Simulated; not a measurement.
# The cost of calculations on GeSe

The system is a slab of composition GeSe. A run at the HSE06 level (2 atoms, 6×6×1 k mesh) needed 53 s, on one NVIDIA H100 GPU and 2 threads of an AMD EPYC 7R13 (Zen 3).

Cell: 2 atoms, edges of 3.632, 3.632 and 26.686 Å, angles of 90°, 90° and 120°. Single points with forces, stress and bands on a path, run with an electronic-structure code. Settings: no spin polarisation.

| Method | Basis | k mesh | Gap (eV) | Largest force (eV/Å) | Wall time | Hardware | Notes |
| --- | --- | --- | --- | --- | --- | --- | --- |
| PBE | PAW, 420 eV | 12×12×1 | 2.31 | 0.318 | 7.0 s | 2 threads, AMD EPYC 7R13 (Zen 3) | also fields on a grid |
| r²SCAN | PAW, 500 eV | 12×12×1 | 2.63 | 0.003 | 11 s | 2 threads, AMD EPYC 7R13 (Zen 3) |  |
| HSE06 | PAW, 420 eV | 6×6×1 | 3.04 | 0.041 | 53 s | 1 × NVIDIA H100 + 2 threads, AMD EPYC 7R13 (Zen 3) |  |
| PBE0 | PAW, 420 eV | 6×6×1 | 3.73 | 0.056 | 49 s | 1 × NVIDIA H100 + 2 threads, AMD EPYC 7R13 (Zen 3) | also fields on a grid |

No ratio to PBE is drawn for r²SCAN, HSE06 or PBE0, since the runs differ in hardware or settings.

Another structure of this composition, at the start: 2 atoms, edges of 3.668, 3.668 and 24.600 Å, angles of 90°, 90° and 120°. Relaxations of the atoms and part of the cell, computed with an electronic-structure code. Settings: a 12×12×1 k mesh; no spin polarisation. Hardware for each run: one NVIDIA H100 GPU and 2 threads of an AMD EPYC 7R13 (Zen 3).

| Method | Basis | Gap (eV) | Wall time |
| --- | --- | --- | --- |
| PBEsol | PAW, 420 eV | 2.21 | 10 s |
| r²SCAN | PAW, 500 eV | 2.63 | 28 s |

No ratio is drawn from the two times, since the runs differ in settings.

Starting cell: 2 atoms, edges of 3.632, 3.632 and 26.686 Å, angles of 90°, 90° and 120°. Relaxation of the atoms and part of the cell, computed with an electronic-structure code. Further output: fields on a grid. Settings: plane waves to 420 eV with PAW; a 6×6×1 k mesh; no spin polarisation. HSE06 took 89 s on one NVIDIA H100 GPU and 2 threads of an AMD EPYC 7R13 (Zen 3). Result: gap 3.04 eV.

The r²SCAN (single point) run was launched with `dft run input.yaml --threads 2 --pin off --max-ram 20275MiB --backend cpu --events-out ev --progress --plain --runs-dir out`.

Times are wall-clock times, each measured once on a shared host, where other jobs can slow it. Other jobs may have used the GPU too. The program was a development build of December 2026, and later builds may differ in speed. Gaps lie between the cell's highest filled and lowest empty level on the k mesh. The results hold for the settings shown, and need not be converged.
